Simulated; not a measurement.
# C20H12: results and run times by method

C20H12 has 32 atoms, and is taken here with a charge of +1 and with spin multiplicity 2. A run at the PBE0-D4/def2-TZVP level (692 basis functions) needed 69 s, on 8 threads of an Intel Xeon Platinum 8259CL (Cascade Lake). Every run below took under five minutes.

Neighbour distances: C–C 1.39 to 1.47 Å, C–H 1.10 Å. Single points, run with an electronic-structure code. Settings: def2-TZVP (692 functions); unrestricted; no search from other starts; density fitting. Each one ran with 8 threads of an Intel Xeon Platinum 8259CL (Cascade Lake).
- PBE-D4 (started from an earlier run): 22 s; energy −768.49203 hartree
- HF (started from an earlier run): 95 s; energy −764.44948 hartree
- PBE0-D4: 69 s; energy −768.54529 hartree

No ratio to PBE-D4 is drawn for PBE0-D4, since the runs differ in settings. ⟨S²⟩ of the unrestricted determinant reaches 2.02, against 0.75 for a pure spin state.

The PBE0-D4 run was launched with `dft run in.yaml --threads 8 --pin off --events-out ev --progress --plain --max-ram 19148MiB`.

Times are wall-clock times, each measured once on a shared host, where other jobs can slow it. The program was a development build of December 2026, and later builds may differ in speed. The results hold for the settings shown, and need not be converged.
